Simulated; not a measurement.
# What r²SCAN and PBE0 cost for C6H10

C6H10 (SMILES C=C(C)C=CC) has 16 atoms, and is taken here as neutral and with spin multiplicity 3, which need not be its ground state. A run at the PBE0/def2-SVPD level (200 basis functions) finished in 20 s, on 2 threads of an Intel Xeon at 2.7 GHz. Every run below took under a minute.

Neighbour distances: C–C 1.35 to 1.51 Å, C–H 1.09 to 1.10 Å. Single point, computed with an electronic-structure code. Settings: def2-SVPD (200 functions); unrestricted. PBE0 took 20 s on 2 threads of an Intel Xeon at 2.7 GHz. Result: energy −234.05976 hartree.

Another geometry was used too. Neighbour distances: C–C 1.33 to 1.50 Å, C–H 1.08 to 1.09 Å. Single point, computed with an electronic-structure code. Settings: def2-SVP (134 functions); unrestricted; no search from other starts. r²SCAN-D4 took 6.9 s on 2 threads of an Intel Xeon at 2.7 GHz. Result: energy −234.18789 hartree.

The PBE0/def2-SVPD run was launched with `dft run input.yaml --threads 2 --pin off --max-ram 5220MiB --events-out events.jsonl --progress --plain --runs-dir runs`.

Times are wall-clock times, each measured once on a host shared with other jobs, which makes it rough. The program was a development build of December 2026, and later builds may differ in speed. Unless noted, its times include a search for a lower state from other starts. Results belong to these settings; their convergence is not shown here.
